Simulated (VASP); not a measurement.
# CaF at 2 levels of theory: results, times and hardware

The system is a crystal of composition CaF. A run at the r²SCAN level (4 atoms, 12×12×8 k mesh) took 13 min in VASP, with 1 MPI rank on an Intel Xeon.

Cell: 4 atoms, space group P-3m1, edges of 3.851, 3.851 and 6.461 Å, angles of 90°, 90° and 120°, 20.74 Å³ per atom. Single points with forces and stress, run with VASP 6.6.1. Settings: a 12×12×8 k mesh; no spin polarisation.

| Method | Basis | Gap (eV) | Pressure (GPa) | Largest force (eV/Å) | Wall time | Hardware | Notes |
| --- | --- | --- | --- | --- | --- | --- | --- |
| PBE | PAW (Ca_sv, F), 520 eV | none | 0.1 | 0.034 | 6.5 min | 1 MPI rank, Intel Xeon Platinum 8259CL (Cascade Lake) |  |
| r²SCAN | PAW (Ca_sv, F), 660 eV | none | −1.3 | 0.151 | 13 min | 1 MPI rank, Intel Xeon | also fields on a grid |

No cost ratio is given, since the runs differ in hardware and settings. The time of r²SCAN includes a first step with PBE, which took 3.8 min.

Each step of the r²SCAN run was launched with `mpirun -np 1 vasp_std > vasp.out`.

Times are wall-clock times, each measured once on a host shared with other jobs, which makes it rough. Results belong to these settings; their convergence is not shown here.
